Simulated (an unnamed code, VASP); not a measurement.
# The cost of calculations on KHTe2

The system is a crystal of composition KHTe2. A run at the HSE06 level (8 atoms, 3×3×3 k mesh) took 23 min in VASP, with 1 MPI rank on an AMD EPYC (Zen 5).

Starting cell: 8 atoms, space group I4/mcm, edges of 6.758 Å, angles of 105.4°, 105.4° and 118°, 29.21 Å³ per atom. Relaxation of cell and atoms, run with the unnamed code. Further output: DOS, Bader charges, populations and fields on a grid. Settings: plane waves to 500 eV with PAW; a 6×6×6 k mesh; no spin polarisation; started from an earlier run; r²SCAN. Result: relaxed volume 28.16 Å³/atom, gap 0.07 eV.

Another cell: 8 atoms, space group I4/mcm, edges of 6.214 Å, angles of 114.8°, 114.8° and 99.3°, 22.56 Å³ per atom. Single point with forces, stress and fields on a grid, computed with VASP 6.6.1. Settings: plane waves to 400 eV with PAW (H, K_sv, Te); a 3×3×3 k mesh; no spin polarisation. HSE06 took 23 min with 1 MPI rank on an AMD EPYC (Zen 5). Result: gap 0.27 eV, pressure 32.9 GPa, largest force 15.440 eV/Å.

The forces show that the atoms are well away from equilibrium. The time of HSE06 includes a first step with PBE, which took 29 s.

Each step of the HSE06 run was launched with `mpirun -np 1 vasp_std > vasp.out`.

Each time is the wall time of a single run on a host shared with other jobs, which makes it rough. The unnamed code was a development build of December 2026. Gaps are read on the k mesh, which can miss the band edges. Results belong to these settings; their convergence is not shown here.
